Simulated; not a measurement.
# How long does r²SCANh take for GaBSiH5Cl?

GaBSiH5Cl (SMILES [SiH3][B](Cl)[GaH2]) has 9 atoms, and is taken here as neutral and with spin multiplicity 3, which need not be its ground state. A run at the r²SCANh/def2-SVP level (107 basis functions) took 9.5 s, on 4 threads of an Arm Neoverse N1. Every run below took under a minute.

Neighbour distances include: Ga–B 2.09 Å, B–Cl 1.76 Å, B–Si 2.02 Å, Ga–H 1.57 Å. Single point with forces, run with an electronic-structure code. Settings: def2-SVP (107 functions); unrestricted; density fitting. r²SCANh took 9.5 s on 4 threads of an Arm Neoverse N1. Result: energy −2701.70530 hartree, dipole 1.07 D.

Another geometry was used too. Neighbour distances: B–Cl 2.19 Å. No bond of normal length joins its 8 pieces, which come within 1.86 Å. The geometry need not be a minimum. Single point with forces, computed with an electronic-structure code. Settings: def2-mTZVPP (134 functions); restricted open-shell. HF took 20 s on 4 threads of an Arm Neoverse N1. Result: energy −2698.94634 hartree, dipole 5.01 D.

The r²SCANh/def2-SVP run was launched with `dft run in.yaml --threads 4 --pin off --events-out ev --progress --plain --max-ram 10444MiB`.

Each time is the wall time of a single run on a host shared with other jobs, which makes it rough. The program was a development build of December 2026, and later builds may differ in speed. Unless noted, its times include a search for a lower state from other starts. Results belong to these settings; their convergence is not shown here.
